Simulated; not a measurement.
# How long does CCSD(T) take for C6H15Al?

C6H15Al (SMILES C[CH2][Al]([CH2]C)[CH2]C) has 22 atoms, and is taken here as neutral and with spin multiplicity 1. A run at the CCSD(T)/def2-TZVPP level (438 basis functions) needed 37 s, on one NVIDIA H100 GPU and 2 threads of an AMD EPYC 7R13 (Zen 3).

Neighbour distances: Al–C 1.97 Å, C–C 1.53 Å, C–H 1.09 to 1.10 Å. Single points, computed with an electronic-structure code. Each run used one NVIDIA H100 GPU and 2 threads of an AMD EPYC 7R13 (Zen 3).

| Method | Basis | Energy (hartree) | Correlation energy (hartree) | HOMO–LUMO gap (eV) | Wall time | Notes |
| --- | --- | --- | --- | --- | --- | --- |
| LDA | def2-TZVPP (438 functions) | −476.85596 | – | 4.36 | 7.5 s |  |
| BLYP-D4 | def2-TZVPP (438 functions) | −480.08140 | – | 4.50 | 4.0 s |  |
| B97M-V | def2-TZVPP (438 functions) | −480.14906 | – | 4.99 | 9.0 s |  |
| r²SCAN-D4 | def2-TZVPP (438 functions) | −480.02145 | – | 5.08 | 7.5 s | also forces |
| CAM-B3LYP-D4 | def2-TZVPP (438 functions) | −480.07267 | – | 8.79 | 6.5 s |  |
| HSE06-D4 | def2-TZVPP (438 functions) | −479.77543 | – | 5.76 | 8.0 s |  |
| PBE0-D4 | def2-TZVPP (438 functions) | −479.79813 | – | 6.52 | 6.5 s |  |
| PBE-QIDH | def2-TZVPP (438 functions) | −479.66640 | – | – | 4.8 s | 11 frozen orbitals |
| MP2 | def2-QZVPP (862 functions) | −479.19005 | −1.21732 | – | 23 s | 11 frozen orbitals |
| RPA@PBE | def2-TZVPP (438 functions) | −479.85634 | −1.96860 | – | 11 s | 11 frozen orbitals |
| CCSD(T) | def2-TZVPP (438 functions) | −479.22969 | −1.27533 | – | 37 s | 11 frozen orbitals |

No ratio to LDA/def2-TZVPP is drawn for the higher levels, because of different settings or a GPU on a shared host.

The CCSD(T)/def2-TZVPP run was launched with `dft run in.yaml --threads 2 --pin off --events-out ev --progress --plain --max-ram 32768MiB --backend cuda --devices 0, --max-vram 18GiB`.

Times are wall-clock times, each measured once on a shared host, where other jobs can slow it. Other jobs may have used the GPU too. The program was a development build of December 2026, and later builds may differ in speed. Unless noted, its times include a search for a lower state from other starts. The results hold for the settings shown, and need not be converged.
